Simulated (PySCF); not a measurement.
# How long does PBE0 take for C2H7GeO2P?

C2H7GeO2P (SMILES [PH2][GeH]1[O]CC[O]1) has 13 atoms, and is taken here as neutral and with spin multiplicity 1. An NMR calculation at the PBE0/pcSseg-1 level (168 basis functions) took 18 s in PySCF, on 1 thread of an Arm Neoverse V2.

Neighbour distances include: Ge–P 2.32 Å, Ge–O 1.80 Å, C–O 1.41 Å, C–C 1.53 Å. NMR calculations, run with PySCF 2.14.0 (with in-house routines). Settings: density fitting. Each run used 1 thread of an Arm Neoverse V2.

| Method | Basis | Mean C shielding (ppm) | Mean H shielding (ppm) | HOMO–LUMO gap (eV) | Wall time | Notes |
| --- | --- | --- | --- | --- | --- | --- |
| B97-2 | 3-21G (85 functions) | 149.0 | 29.42 | 6.51 | 10 s |  |
| PBE0 | pcSseg-1 (168 functions) | 116.8 | 27.96 | 7.11 | 18 s | also field gradients |

No cost ratio is given, since the runs differ in settings.

Each time is the wall time of a single run on a host shared with other jobs, which makes it rough. Results belong to these settings; their convergence is not shown here.
